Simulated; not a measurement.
The cost of calculations on AlH2

AlH2 has 3 atoms, and is taken here as neutral and with spin multiplicity 4, which need not be its ground state. A run at the CCSDT(Q)/aug-cc-pVTZ level (96 basis functions) took 98 s, on 1 thread of an Arm Neoverse V1.

Neighbour distances: Al–H 1.72 Å. Single points, run with an electronic-structure code.

Method    Basis                       Energy (hartree)  Correlation energy (hartree)  Dipole (D)  Wall time  Hardware                          Notes
PBE       aug-cc-pVTZ (96 functions)  −243.29923        –                             –           1.5 s      1 thread, Arm Neoverse V1         unrestricted
r²SCAN    aug-cc-pVTZ (96 functions)  −243.41706        –                             0.29        3.5 s      1 thread, Arm Neoverse V1         unrestricted; also forces
HF        aug-cc-pVTZ (96 functions)  −242.92014        –                             –           0.45 s     1 thread, Arm Neoverse V1         unrestricted
B3LYP     aug-cc-pVTZ (96 functions)  −243.45965        –                             –           1.8 s      1 thread, Arm Neoverse V1         unrestricted
BHLYP     aug-cc-pVTZ (96 functions)  −243.43218        –                             –           2.1 s      1 thread, Arm Neoverse V1         unrestricted
ωB97M-V   aug-cc-pVTZ (96 functions)  −243.39915        –                             0.30        7.5 s      1 thread, Arm Neoverse V1         unrestricted; also forces
B2PLYP    aug-cc-pVTZ (96 functions)  −243.31245        –                             –           2.3 s      1 thread, Arm Neoverse V1         5 frozen orbitals; unrestricted
MP2       def2-mTZVP (28 functions)   −243.00895        −0.10799                      –           0.18 s     1 thread, Arm Neoverse V1         no frozen orbitals; restricted open-shell; density fitting; also forces
RPA@PBE   aug-cc-pVTZ (96 functions)  −243.07501        −0.16800                      –           2.1 s      1 thread, Arm Neoverse V1         5 frozen orbitals; unrestricted
CCSD(T)   aug-cc-pVTZ (96 functions)  −242.99671        −0.07656                      –           18 s       1 thread, Arm Neoverse V1         5 frozen orbitals; unrestricted; also forces
CCSD(T)   def2-QZVPP (130 functions)  −243.00162        −0.07830                      –           4.8 s      4 threads, AMD EPYC 7R43 (Zen 3)  5 frozen orbitals; unrestricted
CCSDT     aug-cc-pVDZ (45 functions)  −242.97991        −0.06900                      –           22 s       1 thread, Arm Neoverse V1         5 frozen orbitals; unrestricted; also forces
CCSDT(Q)  aug-cc-pVTZ (96 functions)  −242.99762        −0.07747                      –           98 s       1 thread, Arm Neoverse V1         5 frozen orbitals; unrestricted
full CI   STO-3G (11 functions)       −239.89101        –                             –           0.09 s     1 thread, Arm Neoverse V1         5 frozen orbitals; restricted open-shell

No ratio to PBE/aug-cc-pVTZ is drawn for the higher levels, because of different hardware or settings or searches for a lower state. CCSDT(Q)/aug-cc-pVTZ lies 0.91 millihartree below CCSD(T)/aug-cc-pVTZ.

The CCSDT(Q)/aug-cc-pVTZ run was launched with:
    dft run in.yaml --threads 1 --pin off --events-out ev --progress --plain --max-ram 2393MiB

Times are wall-clock times, each measured once on a shared host, where other jobs can slow it. The program was a development build of December 2026, and later builds may differ in speed. Unless noted, its times include a search for a lower state from other starts. Results belong to these settings; their convergence is not shown here.
